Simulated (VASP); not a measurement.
# Timings for In3Ga: LDA, r²SCAN and more

The system is a crystal of composition In3Ga. A run at the r²SCAN level (4 atoms, 10×10×10 k mesh) needed 7.6 min in VASP, with 1 MPI rank on an Intel Xeon Platinum 8259CL (Cascade Lake).

Cell: 4 atoms, space group Fm-3m, edges of 5.184 Å, angles of 60°, 24.63 Å³ per atom. Single points, run with VASP 6.6.1. Settings: no spin polarisation.

| Method | Basis | k mesh | Gap (eV) | Pressure (GPa) | Wall time | Hardware | Notes |
| --- | --- | --- | --- | --- | --- | --- | --- |
| LDA | PAW (Ga_d, In_d), 500 eV | 7×7×7 shifted | none | −2.9 | 15 min | 1 MPI rank, Intel Xeon 6975P-C (Granite Rapids) | symmetry off |
| PBEsol | PAW (Ga_d, In_d), 520 eV | 6×6×6 | none | −1.2 | 48 s | 1 MPI rank, AMD EPYC 7R13 (Zen 3) |  |
| r²SCAN | PAW (Ga_d, In_d), 520 eV | 10×10×10 | none | 0.1 | 7.6 min | 1 MPI rank, Intel Xeon Platinum 8259CL (Cascade Lake) |  |

No ratio to LDA is drawn for r²SCAN, since the runs differ in hardware and settings. The time of r²SCAN includes a first step with PBE, which took 84 s.

Each step of the r²SCAN run was launched with `mpirun -np 1 vasp_std > vasp.out`.

Each time is the wall time of a single run on a host shared with other jobs, which makes it rough. Results belong to these settings; their convergence is not shown here.
